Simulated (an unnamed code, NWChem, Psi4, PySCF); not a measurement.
# What PBE cost for SiNH2Cl

SiNH2Cl (SMILES N[Si]Cl) has 5 atoms, and is taken here as neutral and with spin multiplicity 1.

Neighbour distances: Si–Cl 2.10 Å, Si–N 1.70 Å, N–H 1.01 Å. Single points, run with the unnamed code. Settings: STO-3G (25 functions). Each one ran with 1 thread of an Arm Neoverse V1.

| Method | Energy (hartree) | Correlation energy (hartree) | Wall time | Notes |
| --- | --- | --- | --- | --- |
| BLYP | −796.47498 | – | 1.6 s |  |
| PBE | −796.15887 | – | 1.5 s |  |
| r²SCAN | −796.53890 | – | 3.6 s |  |
| HF | −795.14113 | – | 0.20 s |  |
| HSE06 | −796.26865 | – | 1.8 s |  |
| PBE0 | −796.28480 | – | 1.4 s |  |
| ωB97M-V | −796.66704 | – | 24 s |  |
| B2PLYP | −796.20297 | – | 2.1 s | 11 frozen orbitals |
| MP2 | −795.22450 | −0.08337 | 0.22 s | 11 frozen orbitals |
| RPA@PBE | −795.31170 | −0.19233 | 2.2 s | 11 frozen orbitals |
| CCSD(T) | −795.25012 | −0.10899 | 0.30 s | 11 frozen orbitals |
| CCSDT | −795.25071 | −0.10958 | 0.48 s | 11 frozen orbitals |
| CCSDT(Q) | −795.25068 | −0.10955 | 0.54 s | 11 frozen orbitals |
| CCSDTQ | −795.25065 | −0.10952 | 9.0 s | 11 frozen orbitals |
| full CI | −795.25064 | – | 19 s | 11 frozen orbitals |

At the same numerical settings on the same kind of machine, ωB97M-V took about 16 times as long as PBE, B2PLYP about 1.4 times and full CI about 13 times. No ratio to PBE is drawn for some of the others, because of different settings, searches for a lower state or a very short run. CCSDTQ lies 0.53 millihartree below CCSD(T).

The geometry is the same as above. Single points, computed with NWChem 7.3.0.

| Method | Basis | Energy (hartree) | Correlation energy (hartree) | Dipole (D) | Hardware | Notes |
| --- | --- | --- | --- | --- | --- | --- |
| B97-D | cc-pVDZ (60 functions) | −805.68139 | – | 2.96 | 1 thread, Intel Xeon 6975P-C (Granite Rapids) |  |
| r²SCAN | 3-21G (39 functions) | −801.50831 | – | 4.04 | 1 thread, Intel Xeon Platinum 8488C (Sapphire Rapids) |  |
| B3LYP-D3(0) | pcseg-1 | −805.70093 | – | – | 1 thread, Intel Xeon Platinum 8488C (Sapphire Rapids) |  |
| MP2 | STO-3G (25 functions) | −795.22450 | −0.08337 | – | 1 thread, Intel Xeon Platinum 8375C (Ice Lake) | 11 frozen orbitals |
| CCSD | 6-31G** (60 functions) | −804.47463 | −0.40619 | – | 1 thread, AMD EPYC 7R13 (Zen 3) | 11 frozen orbitals |

No ratio to B97-D/cc-pVDZ is drawn for the higher levels, since the runs differ in hardware and settings.

The geometry is the same as above. Single points with forces, computed with PySCF 2.14.0. Each one ran with 1 thread of an Intel Xeon at 2.7 GHz.

| Method | Basis | Energy (hartree) | Correlation energy (hartree) | HOMO–LUMO gap (eV) | Dipole (D) | Notes |
| --- | --- | --- | --- | --- | --- | --- |
| BP86 | 6-31+G* (66 functions) | −805.73271 | – | 3.69 | 2.95 |  |
| TPSS | def2-SVPD (87 functions) | −805.48508 | – | 3.85 | 2.81 |  |
| HF | def2-SVP (60 functions) | −803.82079 | – | 11.37 | 2.86 |  |
| PBE0 | def2-SVP (60 functions) | −805.08396 | – | 5.63 | 2.88 |  |
| MP2 | 3-21G (39 functions) | −800.26600 | −0.19513 | – | – | 11 frozen orbitals |

The geometry is the same as above. Single points, computed with Psi4 1.11. Hardware for each run: 1 thread of an Intel Xeon 6975P-C (Granite Rapids).

| Method | Basis | Energy (hartree) | Correlation energy (hartree) | HOMO–LUMO gap (eV) | Dipole (D) | Notes |
| --- | --- | --- | --- | --- | --- | --- |
| BP86 | 6-31+G* (66 functions) | −805.73271 | – | 3.69 | 2.95 |  |
| HF | def2-SVP (60 functions) | −803.82079 | – | 11.37 | 2.86 | also forces |
| PBE0 | def2-SVP (60 functions) | −805.08396 | – | 5.63 | 2.88 | also forces |
| MP2 | def2-TZVP (117 functions) | −804.64353 | −0.49241 | – | – | 11 frozen orbitals |

No ratio to BP86/6-31+G* is drawn for PBE0/def2-SVP or MP2/def2-TZVP, since the runs differ in settings.

The CCSD/6-31G** run was launched with `nwchem work.nw > work.out`.

Each time is the wall time of a single run on a shared host, where other jobs can slow it. The times of the unnamed code are those of a development build of December 2026. Unless noted, its times include a search for a lower state from other starts. Results belong to these settings; their convergence is not shown here.
